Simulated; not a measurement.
# Au3H2 at 7 levels of theory: results, times and hardware

Au3H2 has 5 atoms, and is taken here with a charge of +1 and with spin multiplicity 3, which need not be its ground state. A run at the RPA@PBE/def2-TZVP level (132 basis functions) needed 9.5 s, on 2 threads of an Intel Xeon Platinum 8375C (Ice Lake), building on an earlier run.

Neighbour distances: Au–Au 2.70 to 3.04 Å, Au–H 1.69 to 1.76 Å. Single points, run with an electronic-structure code. Settings: def2-TZVP (132 functions); unrestricted; no search from other starts; core potential; started from an earlier run. Each run used 2 threads of an Intel Xeon Platinum 8375C (Ice Lake).

| Method | Energy (hartree) | Correlation energy (hartree) | Wall time | Notes |
| --- | --- | --- | --- | --- |
| LDA | −407.51367 | – | 2.2 s |  |
| PBE-D4 | −408.24042 | – | 4.7 s |  |
| r²SCAN-D4 | −408.28634 | – | 7.5 s |  |
| B3LYP-D4 | −408.26074 | – | 6.5 s |  |
| LC-ωPBE | −408.12887 | – | 7.5 s |  |
| PBE0-D4 | −408.08798 | – | 8.5 s |  |
| RPA@PBE | −406.83202 | −1.68664 | 9.5 s | no frozen orbitals |

No ratio to PBE-D4 is drawn for the higher levels, because of a start from an earlier run.

The RPA@PBE run was launched with `dft run in.yaml --threads 2 --pin off --events-out ev --progress --plain --max-ram 4352MiB`.

Times are wall-clock times, each measured once on a shared host, where other jobs can slow it. The times of the program are those of a development build of December 2026. Results belong to these settings; their convergence is not shown here.
